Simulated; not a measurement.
C9H5F3O3W at 3 levels of theory: results, times and hardware

C9H5F3O3W has 21 atoms, and is taken here with a charge of +1 and with spin multiplicity 2. A run at the PBE0-D4/def2-SVP level (267 basis functions) finished in 38 s, on 4 threads of an Arm Neoverse V1.

Neighbour distances include: W–C 2.00 to 2.41 Å, C–F 1.36 to 1.37 Å, C–O 1.16 to 1.17 Å, C–C 1.43 to 1.44 Å. Single points, computed with an electronic-structure code. Settings: def2-SVP (267 functions); unrestricted; no search from other starts; core potential. Each run used 4 threads of an Arm Neoverse V1.

Method     Energy (hartree)  Wall time  Notes
PBE-D4     −936.55490        16 s       started from an earlier run
r²SCAN-D4  −937.01021        34 s       started from an earlier run
PBE0-D4    −936.47671        38 s

No ratio to PBE-D4 is drawn for r²SCAN-D4 or PBE0-D4, because of different settings or a start from an earlier run.

The PBE0-D4 run was launched with:
    dft run in.yaml --threads 4 --pin off --events-out ev --progress --plain --max-ram 6963MiB

Times are wall-clock times, each measured once on a host shared with other jobs, which makes it rough. The times of the program are those of a development build of December 2026. Results belong to these settings; their convergence is not shown here.
